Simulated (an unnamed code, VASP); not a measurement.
# What PBE and G₀W₀@PBE cost for Cs2S

The system is a crystal of composition Cs2S. A run at the G₀W₀@PBE level (3 atoms, 4×4×4 k mesh) took 22 min in the unnamed code, on 2 threads of an Intel Xeon at 2.7 GHz.

Cell: 3 atoms, space group Fm-3m, edges of 5.769 Å, angles of 60°, 45.26 Å³ per atom. Single points, computed with the unnamed code. Settings: a 4×4×4 k mesh; no spin polarisation.

| Method | Basis | Gap (eV) | Pressure (GPa) | Wall time | Hardware | Notes |
| --- | --- | --- | --- | --- | --- | --- |
| PBE | PAW, 420 eV | 2.00 | 0.3 | 0.46 s | 4 threads, Arm Neoverse V2 | also forces and stress |
| r²SCAN | PAW, 500 eV | 2.32 | 0.0 | 3.0 s | 2 threads, Arm Neoverse V1 | also forces and stress |
| HF | PAW, 420 eV | 8.20 | 2.3 | 1.7 min | 2 threads, Intel Xeon at 2.7 GHz | also forces, stress and bands on a path |
| HSE06 | PAW, 420 eV | 2.86 | 0.0 | 12 s | 4 threads, Arm Neoverse V2 | also forces and stress |
| PBE0 | PAW, 420 eV | 3.55 | 0.0 | 88 s | 2 threads, Intel Xeon at 2.7 GHz | also forces, stress and bands on a path |
| G₀W₀@HSE06 | PAW, 420 eV | 3.70 | – | 19 min | 2 threads, AMD EPYC 7R32 (Zen 2) | 510 empty bands; screening to 140 eV; contour deformation |
| G₀W₀@LDA | PAW, 420 eV | 3.16 | – | 3.4 min | 2 threads, AMD EPYC 7R32 (Zen 2) | 510 empty bands; screening to 140 eV; contour deformation |
| G₀W₀@PBE | PAW, 420 eV | 3.30 | – | 22 min | 2 threads, Intel Xeon at 2.7 GHz | 1006 empty bands; screening to 220 eV; contour deformation |

On like hardware and at like settings, PBE0 took about 0.85 times as long as HF. A ratio under one can come from fewer iterations or a quieter host. No ratio to HF is drawn for the other higher levels, since the runs differ in hardware or settings. From PBE to HSE06 the gap goes from 2.00 to 2.86 eV. The 3.70 eV of G₀W₀@HSE06 is a quasiparticle gap; its starting point has 2.86 eV.

The cell is the same as above. Single points, run with VASP 6.6.1. Settings: a 4×4×4 k mesh; no spin polarisation.

| Method | Basis | Gap (eV) | Pressure (GPa) |
| --- | --- | --- | --- |
| PBE | PAW (Cs_sv, S), 520 eV | 2.00 | 0.4 |
| r²SCAN | PAW (Cs_sv, S), 520 eV | 2.32 | 0.1 |
| HF | PAW (Cs_sv, S), 400 eV | 8.24 | 2.1 |
| HSE06 | PAW (Cs_sv, S), 400 eV | 2.86 | 0.1 |

From PBE to r²SCAN the gap goes from 2.00 to 2.32 eV.

The starting cell is the same as above. Relaxation of cell and atoms, computed with VASP 6.6.1. Settings: plane waves to 500 eV with PAW (Cs_sv, S); a 4×4×4 k mesh; no spin polarisation. HSE06 result: relaxed volume 45.47 Å³/atom, gap 2.85 eV.

Starting cell: 3 atoms, space group Fm-3m, edges of 5.811 Å, angles of 60°, 46.24 Å³ per atom. Relaxations of cell and atoms, computed with the unnamed code. Settings: a 6×6×6 k mesh; no spin polarisation. Hardware for each run: 2 threads of an Intel Xeon at 2.7 GHz.

| Method | Basis | Relaxed volume (Å³/atom) | Gap (eV) | Wall time |
| --- | --- | --- | --- | --- |
| LDA | PAW, 420 eV | 40.35 | 1.92 | 7.1 s |
| r²SCAN | PAW, 500 eV | 45.26 | 2.32 | 19 s |

No ratio is drawn from the two times, since the runs differ in settings.

The G₀W₀@PBE run was launched with `dft run input.yaml --threads 2 --pin off --max-ram 2211MiB --backend cpu --events-out ev --progress --plain --runs-dir out`.

Each time is the wall time of a single run on a shared host, where other jobs can slow it. The times of the unnamed code are those of a development build of December 2026. Gaps are read on the k mesh, which can miss the band edges. The results hold for the settings shown, and need not be converged.
